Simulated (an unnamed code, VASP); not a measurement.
# LiSi12O24: results and run times by method

The system is a supercell of composition LiSi12O24 with a charge of +1 per cell. A run at the HSE06 level (37 atoms, 1×1×1 shifted k mesh) needed 22 s in the unnamed code, on 8 threads of an Intel Xeon Platinum 8259CL (Cascade Lake).

Cell: 37 atoms, edges of 7.454, 7.454 and 10.042 Å, angles of 70.3°, 70.3° and 71.4°, 13.00 Å³ per atom. Single points with forces, computed with the unnamed code. Settings: no spin polarisation. Each one ran with 8 threads of an Intel Xeon Platinum 8259CL (Cascade Lake).

| Method | Basis | k mesh | Gap (eV) | Largest force (eV/Å) | Wall time |
| --- | --- | --- | --- | --- | --- |
| LDA | PAW (an earlier set), 420 eV | 1×1×1 shifted | 5.82 | 0.333 | 2.3 s |
| PBE | PAW (an earlier set), 420 eV | 2×2×2 shifted | 6.06 | 0.010 | 5.3 s |
| r²SCAN | PAW (an earlier set), 500 eV | 1×1×1 shifted | 6.70 | 0.287 | 4.3 s |
| HSE06 | PAW (an earlier set), 420 eV | 1×1×1 shifted | 7.90 | 0.356 | 22 s |

With matching settings and hardware, HSE06 took about 9.7 times as long as LDA. No ratio to LDA is drawn for r²SCAN, since the runs differ in settings. The gap is 2.08 eV wider with HSE06 than with LDA.

Cell: 37 atoms, edges of 7.454, 7.454 and 10.042 Å, angles of 70.3°, 70.3° and 71.4°, 13.00 Å³ per atom. Its atoms' positions may differ from those above. Single points with forces and stress, run with VASP 6.6.1. Settings: a 1×1×1 k mesh; no spin polarisation.

| Method | Basis | Largest force (eV/Å) | Hardware | Notes |
| --- | --- | --- | --- | --- |
| PBE | PAW (Li_sv, O, Si), 650 eV | 0.033 | 1 MPI rank, Intel Xeon |  |
| r²SCANh | PAW (Li_sv, O, Si), 720 eV | 0.411 | 1 × NVIDIA H100 + 1 MPI rank, AMD EPYC 7R13 (Zen 3) | PRECFOCK = Fast |

The HSE06 run was launched with `dft run input.yaml --threads 8 --pin off --max-ram 18841MiB --backend cpu --events-out ev --progress --plain --runs-dir out`.

Each time is the wall time of a single run on a shared host, where other jobs can slow it. The times of the unnamed code are those of a development build of December 2026. Gaps lie between the cell's highest filled and lowest empty level on the k mesh. The 1×1×1 mesh is coarse, and a denser one would cost more. The results hold for the settings shown, and need not be converged.
